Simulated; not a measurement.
# CH4ClFSiTe: results and run times by method

CH4ClFSiTe (SMILES C[Si](F)(Cl)[TeH]) has 9 atoms, and is taken here as neutral and with spin multiplicity 3, which need not be its ground state. A run at the PBE0/def2-SVPD level (161 basis functions) took 17 s, on 2 threads of an Arm Neoverse V1.

Neighbour distances include: Si–Te 2.48 Å, Si–Cl 2.06 Å, Si–F 1.62 Å, Si–C 1.85 Å. Single point, run with an electronic-structure code. Settings: def2-SVPD (161 functions); unrestricted; core potential. PBE0 took 17 s on 2 threads of an Arm Neoverse V1. Result: energy −1157.33523 hartree.

Another geometry was used too. Neighbour distances include: Si–Te 2.48 Å, Si–Cl 2.01 Å, Si–F 1.62 Å, Si–C 1.89 Å. Single point, computed with an electronic-structure code. Settings: def2-SVP (110 functions); unrestricted; no search from other starts; core potential. r²SCAN-D4 took 5.1 s on 2 threads of an Arm Neoverse V1. Result: energy −1157.69705 hartree.

The PBE0/def2-SVPD run was launched with `dft run input.yaml --threads 2 --pin off --max-ram 4350MiB --events-out events.jsonl --progress --plain --runs-dir runs`.

Times are wall-clock times, each measured once on a shared host, where other jobs can slow it. The program was a development build of December 2026, and later builds may differ in speed. Unless noted, its times include a search for a lower state from other starts. Results belong to these settings; their convergence is not shown here.
